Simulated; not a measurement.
# How long does r²SCAN take for CH3GeO?

CH3GeO has 6 atoms, and is taken here as neutral and with spin multiplicity 2. A run at the r²SCAN-D4/def2-SVP level (75 basis functions) needed 7.8 s, on 1 thread of an AMD EPYC (Zen 3).

Neighbour distances: Ge–O 1.99 Å, Ge–C 1.85 Å, C–O 1.34 Å, C–H 1.08 Å. No bond of normal length joins CHGeO, H and H, which come within 0.80 Å. Single points, computed with an electronic-structure code. Settings: unrestricted. Each one ran with 1 thread of an AMD EPYC (Zen 3).

| Method | Basis | Energy (hartree) | Wall time | Notes |
| --- | --- | --- | --- | --- |
| r²SCAN-D4 | def2-SVP (75 functions) | −2191.60330 | 7.8 s | no search from other starts |
| HF | STO-3G (31 functions) | −2164.59323 | 1.7 s |  |

No ratio is drawn from the two times, since the runs differ in settings. ⟨S²⟩ of the unrestricted determinant reaches 1.12, against 0.75 for a pure spin state.

The r²SCAN-D4/def2-SVP run was launched with `dft run input.yaml --threads 1 --pin off --max-ram 2610MiB --events-out events.jsonl --progress --plain --runs-dir runs`.

Times are wall-clock times, each measured once on a shared host, where other jobs can slow it. The times of the program are those of a development build of December 2026. Unless noted, its times include a search for a lower state from other starts. Results belong to these settings; their convergence is not shown here.
